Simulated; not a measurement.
# How long does CCSD(T) take for NbN3H6O?

NbN3H6O (SMILES [NH2][Nb]([NH2])([NH2])=[O]) has 11 atoms, and is taken here as neutral and with spin multiplicity 1. A run at the CCSD(T)/def2-TZVPP level (264 basis functions) took 84 s, on 4 threads of an Intel Xeon 6975P-C (Granite Rapids). Every run below took under five minutes.

Neighbour distances: Nb–O 1.70 Å, Nb–N 1.99 Å, N–H 1.01 Å. Single points, run with an electronic-structure code. Settings: core potential. Hardware for each run: 4 threads of an Intel Xeon 6975P-C (Granite Rapids).

| Method | Basis | Energy (hartree) | Correlation energy (hartree) | HOMO–LUMO gap (eV) | Dipole (D) | Wall time | Notes |
| --- | --- | --- | --- | --- | --- | --- | --- |
| LDA | def2-TZVPP (264 functions) | −298.36761 | – | 4.29 | – | 1.0 s |  |
| BLYP-D4 | def2-TZVPP (264 functions) | −300.31155 | – | 4.27 | – | 1.4 s |  |
| B97M-V | def2-TZVPP (264 functions) | −300.32369 | – | 4.85 | – | 4.5 s |  |
| r²SCAN-D4 | def2-TZVPP (264 functions) | −300.27948 | – | 4.73 | 3.43 | 2.7 s | also forces |
| HSE06-D4 | def2-TZVPP (264 functions) | −300.07084 | – | 5.72 | – | 2.1 s |  |
| LC-ωPBE | def2-TZVPP (264 functions) | −300.22399 | – | 11.13 | – | 2.1 s |  |
| PBE0-D4 | def2-TZVPP (264 functions) | −300.08390 | – | 6.50 | – | 1.7 s |  |
| PBE-QIDH | def2-TZVPP (264 functions) | −299.98630 | – | – | – | 4.1 s | 4 frozen orbitals |
| MP2 | def2-QZVPP (489 functions) | −299.83511 | −1.48552 | – | – | 13 s | 4 frozen orbitals |
| RPA@PBE | def2-TZVPP (264 functions) | −300.30614 | −2.05351 | – | – | 4.5 s | 4 frozen orbitals |
| CCSD(T) | def2-TZVPP (264 functions) | −299.75816 | −1.42482 | – | – | 84 s | 4 frozen orbitals |

With matching settings and hardware, PBE-QIDH/def2-TZVPP took about 4.1 times as long as LDA/def2-TZVPP, RPA@PBE/def2-TZVPP about 4.5 times and CCSD(T)/def2-TZVPP about 84 times. No ratio to LDA/def2-TZVPP is drawn for r²SCAN-D4/def2-TZVPP or MP2/def2-QZVPP, since the runs differ in settings.

The CCSD(T)/def2-TZVPP run was launched with `dft run in.yaml --threads 4 --pin off --events-out ev --progress --plain --max-ram 10444MiB`.

Each time is the wall time of a single run on a shared host, where other jobs can slow it. The program was a development build of December 2026, and later builds may differ in speed. Unless noted, its times include a search for a lower state from other starts. The results hold for the settings shown, and need not be converged.
